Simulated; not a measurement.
How long does r²SCAN take for CoGa?

The system is a crystal of composition CoGa. A run at the r²SCAN level (2 atoms, 18×18×12 k mesh) finished in 2.2 min, on 1 thread of an Arm Neoverse V1.

Cell: 2 atoms, space group P-6m2, edges of 2.777, 2.777 and 3.787 Å, angles of 90°, 90° and 120°, 12.65 Å³ per atom. Single points with forces, stress and populations, computed with an electronic-structure code. Settings: an 18×18×12 k mesh; spin-polarised. Each one ran with 1 thread of an Arm Neoverse V1.

Method  Basis        Gap (eV)  Pressure (GPa)  Net moment (μB)  Wall time  Notes
PBE     PAW, 420 eV  none      0.0             0.72             98 s       also bands on a path, DOS, Bader charges and fields on a grid
r²SCAN  PAW, 500 eV  none      −1.6            1.28             2.2 min

No ratio is drawn from the two times, since the runs differ in settings.

The r²SCAN run was launched with:
    dft run input.yaml --threads 1 --pin off --max-ram 2560MiB --backend cpu --events-out ev --progress --plain --runs-dir out

Each time is the wall time of a single run on a host shared with other jobs, which makes it rough. The times of the program are those of a development build of December 2026. With spin, its times can include a search for a lower state. Some runs may not have reached the lowest state. The results hold for the settings shown, and need not be converged.
